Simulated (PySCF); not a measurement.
# How long does CCSD(T) take for ZrH2OCl4?

ZrH2OCl4 has 8 atoms, and is taken here as neutral and with spin multiplicity 1. A run at the CCSD(T)/def2-SVP level (127 basis functions) needed 5.0 min in PySCF, on 2 threads of an AMD EPYC 7R43 (Zen 3).

Neighbour distances include: Zr–Cl 2.33 to 2.80 Å, Zr–O 2.03 Å, Zr–H 2.48 Å, Cl–H 1.42 Å. The geometry comes from a search for a transition state. Single points, computed with PySCF 2.14.0. Settings: density fitting; core potential. Each run used 2 threads of an AMD EPYC 7R43 (Zen 3).

| Method | Basis | Energy (hartree) | Correlation energy (hartree) | HOMO–LUMO gap (eV) | Dipole (D) | Wall time | Notes |
| --- | --- | --- | --- | --- | --- | --- | --- |
| PBE-D4 | def2-TZVPP (283 functions) | −1963.89247 | – | 4.56 | 3.01 | 34 s |  |
| SVWN5 | def2-TZVPP (283 functions) | −1958.14135 | – | 4.47 | 3.04 | 27 s |  |
| r²SCAN-D4 | def2-TZVPP (283 functions) | −1964.57595 | – | 5.04 | 3.11 | 51 s |  |
| B3LYP-D4 | def2-TZVPP (283 functions) | −1964.78855 | – | 6.26 | 3.06 | 22 s |  |
| PBE0-D4 | def2-TZVPP (283 functions) | −1964.00748 | – | 6.75 | 3.10 | 23 s |  |
| ωB97M-V | def2-TZVPP (283 functions) | −1964.49896 | – | 11.04 | 3.15 | 2.3 min |  |
| PBE-QIDH | def2-TZVPP (283 functions) | −1963.60167 | – | – | – | 37 s | 21 frozen orbitals |
| MP2 | def2-TZVPP (283 functions) | −1962.33744 | −1.37747 | – | – | 14 s | 21 frozen orbitals |
| CCSD(T) | def2-SVP (127 functions) | −1961.29129 | −1.06297 | – | – | 5.0 min | 21 frozen orbitals |

At the same numerical settings on the same kind of machine, ωB97M-V/def2-TZVPP took about 4.0 times as long as PBE-D4/def2-TZVPP, PBE-QIDH/def2-TZVPP about 1.1 times and MP2/def2-TZVPP about 0.40 times. A ratio under one can come from fewer iterations or a quieter host. No ratio to PBE-D4/def2-TZVPP is drawn for CCSD(T)/def2-SVP, since the runs differ in settings.

The CCSD(T)/def2-SVP run was launched with `python input.py`.

Times are wall-clock times, each measured once on a host shared with other jobs, which makes it rough. The results hold for the settings shown, and need not be converged.
